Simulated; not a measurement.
# The cost of calculations on B3Si

The system is a crystal of composition B3Si. A relaxation of cell and atoms at the r²SCAN level (4 atoms, 6×6×6 k mesh) took 7.8 s, on 1 thread of an Intel Xeon 6975P-C (Granite Rapids).

Starting cell: 4 atoms, space group Pm-3m, edges of 3.513 Å, angles of 90°, 10.84 Å³ per atom. Relaxations of cell and atoms, run with an electronic-structure code. Settings: a 6×6×6 k mesh; no spin polarisation.
- PBE (plane waves to 420 eV with PAW): 6.6 s on 1 thread of an Arm Neoverse V2; relaxed volume 16.25 Å³/atom, no gap
- r²SCAN (plane waves to 500 eV with PAW): 7.8 s on 1 thread of an Intel Xeon 6975P-C (Granite Rapids); relaxed volume 16.11 Å³/atom, no gap

No ratio is drawn from the two times, since the runs differ in hardware and settings.

The r²SCAN run was launched with `dft run input.yaml --threads 1 --pin off --max-ram 2560MiB --backend cpu --events-out ev --progress --plain --runs-dir out`.

Each time is the wall time of a single run on a shared host, where other jobs can slow it. The times of the program are those of a development build of December 2026. Results belong to these settings; their convergence is not shown here.
